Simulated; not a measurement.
# Timings for KPd2Se2I: PBE and r²SCAN

The system is a crystal of composition KPd2Se2I. A run at the r²SCAN level (6 atoms, 8×8×4 k mesh) finished in 47 s, on 1 thread of an Intel Xeon 6975P-C (Granite Rapids).

Cell: 6 atoms, space group P4mm, edges of 4.756, 4.756 and 7.879 Å, angles of 90°, 29.70 Å³ per atom. Single points with forces and stress, computed with an electronic-structure code. Settings: an 8×8×4 k mesh; no spin polarisation. Hardware for each run: 1 thread of an Intel Xeon 6975P-C (Granite Rapids).

| Method | Basis | Gap (eV) | Pressure (GPa) | Largest force (eV/Å) | Wall time | Notes |
| --- | --- | --- | --- | --- | --- | --- |
| PBE | PAW, 420 eV | none | 0.0 | 0.004 | 2.7 min | also bands on a path, DOS, Bader charges, populations and fields on a grid |
| r²SCAN | PAW, 500 eV | none | −1.2 | 0.266 | 47 s |  |

No cost ratio is given, since the runs differ in settings.

The r²SCAN run was launched with `dft run input.yaml --threads 1 --pin off --max-ram 2560MiB --backend cpu --events-out ev --progress --plain --runs-dir out`.

Each time is the wall time of a single run on a shared host, where other jobs can slow it. The program was a development build of December 2026, and later builds may differ in speed. The results hold for the settings shown, and need not be converged.
